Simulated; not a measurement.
# CH3Cl3NV at 2 levels of theory: results, times and hardware

CH3Cl3NV has 9 atoms, and is taken here as neutral and with spin multiplicity 1. A run at the r²SCAN-D4/def2-SVP level (128 basis functions) finished in 5.1 s, on 2 threads of an Arm Neoverse V2.

Neighbour distances: V–Cl 2.07 Å, V–C 1.70 Å, C–N 1.45 Å, N–H 1.03 Å. Single points, computed with an electronic-structure code. Each one ran with 2 threads of an Arm Neoverse V2.
- r²SCAN-D4 (def2-SVP, 128 functions; no search from other starts): 5.1 s; energy −2418.56336 hartree, HOMO–LUMO gap 2.58 eV
- HF (STO-3G, 58 functions): 0.94 s; energy −2389.86302 hartree

No cost ratio is given, since the runs differ in settings.

The r²SCAN-D4/def2-SVP run was launched with `dft run input.yaml --threads 2 --pin off --max-ram 6090MiB --events-out events.jsonl --progress --plain --runs-dir runs`.

Each time is the wall time of a single run on a shared host, where other jobs can slow it. The times of the program are those of a development build of December 2026. Unless noted, its times include a search for a lower state from other starts. The results hold for the settings shown, and need not be converged.
